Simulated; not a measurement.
# Timings for GaAlSnH3: PBE0, CCSD(T) and more

GaAlSnH3 has 6 atoms, and is taken here as neutral and with spin multiplicity 2. A run at the CCSD(T)/def2-SVP level (91 basis functions) needed 17 s, on 2 threads of an Intel Xeon 6975P-C (Granite Rapids). Every run below took under a minute.

Neighbour distances include: Ga–Sn 2.68 Å, Al–Sn 2.70 Å, Ga–Al 2.73 Å, Ga–H 1.59 to 1.91 Å. Single points, computed with an electronic-structure code. Settings: unrestricted; core potential. Each run used 2 threads of an Intel Xeon 6975P-C (Granite Rapids).
- PBE0 (def2-TZVPD, 180 functions; also forces): 12 s; energy −2383.01884 hartree, dipole 0.27 D
- MP2 (def2-TZVPP, 182 functions; 18 frozen orbitals): 14 s; energy −2380.86532 hartree, correlation energy −0.61073 hartree
- CCSD(T) (def2-SVP, 91 functions; 18 frozen orbitals): 17 s; energy −2380.32036 hartree, correlation energy −0.40753 hartree

No ratio to PBE0/def2-TZVPD is drawn for MP2/def2-TZVPP or CCSD(T)/def2-SVP, since the runs differ in settings.

The CCSD(T)/def2-SVP run was launched with `dft run input.yaml --threads 2 --pin off --max-ram 4350MiB --events-out events.jsonl --progress --plain --runs-dir runs`.

Each time is the wall time of a single run on a host shared with other jobs, which makes it rough. The times of the program are those of a development build of December 2026. Unless noted, its times include a search for a lower state from other starts. Results belong to these settings; their convergence is not shown here.
